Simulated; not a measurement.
# Timings for CH6BClGe: BLYP, CCSD(T) and more

CH6BClGe (SMILES C[B](Cl)[GeH3]) has 10 atoms, and is taken here as neutral and with spin multiplicity 1. A run at the CCSD(T)/def2-TZVPP level (236 basis functions) took 2.3 min, on 4 threads of an Arm Neoverse V1. Every run below took under five minutes.

Neighbour distances include: B–Ge 2.07 Å, B–Cl 1.76 Å, B–C 1.55 Å, Ge–H 1.54 Å. Single points, run with an electronic-structure code. Hardware for each run: 4 threads of an Arm Neoverse V1.

| Method | Basis | Energy (hartree) | Correlation energy (hartree) | HOMO–LUMO gap (eV) | Dipole (D) | Wall time | Notes |
| --- | --- | --- | --- | --- | --- | --- | --- |
| BLYP-D4 | def2-TZVPP (236 functions) | −2603.85783 | – | 4.00 | – | 2.0 s |  |
| revPBE-D4 | def2-TZVPP (236 functions) | −2603.59322 | – | 3.98 | – | 2.0 s |  |
| B97M-V | def2-TZVPP (236 functions) | −2603.34880 | – | 4.60 | – | 9.5 s |  |
| r²SCAN-D4 | def2-TZVPP (236 functions) | −2603.75648 | – | 4.48 | 1.38 | 4.7 s | also forces |
| HSE06-D4 | def2-TZVPP (236 functions) | −2603.32967 | – | 5.30 | – | 3.6 s |  |
| PBE0-D4 | def2-TZVPP (236 functions) | −2603.34229 | – | 6.08 | – | 3.1 s |  |
| r²SCANh-D4 | def2-TZVPP (236 functions) | −2603.74600 | – | 5.25 | – | 5.5 s |  |
| PBE-QIDH | def2-TZVPP (236 functions) | −2602.91639 | – | – | – | 5.5 s | 16 frozen orbitals |
| MP2 | def2-QZVPP (453 functions) | −2602.07029 | −1.03166 | – | – | 23 s | 16 frozen orbitals |
| RPA@PBE | def2-TZVPP (236 functions) | −2602.15308 | −1.23198 | – | – | 4.9 s | 16 frozen orbitals |
| CCSD(T) | def2-TZVPP (236 functions) | −2601.79129 | −0.81017 | – | – | 2.3 min | 16 frozen orbitals |

With matching settings and hardware, PBE-QIDH/def2-TZVPP took about 2.7 times as long as BLYP-D4/def2-TZVPP, RPA@PBE/def2-TZVPP about 2.4 times and CCSD(T)/def2-TZVPP about 69 times. No ratio to BLYP-D4/def2-TZVPP is drawn for r²SCAN-D4/def2-TZVPP or MP2/def2-QZVPP, since the runs differ in settings.

The CCSD(T)/def2-TZVPP run was launched with `dft run in.yaml --threads 4 --pin off --events-out ev --progress --plain --max-ram 10444MiB`.

Each time is the wall time of a single run on a host shared with other jobs, which makes it rough. The program was a development build of December 2026, and later builds may differ in speed. Unless noted, its times include a search for a lower state from other starts. The results hold for the settings shown, and need not be converged.
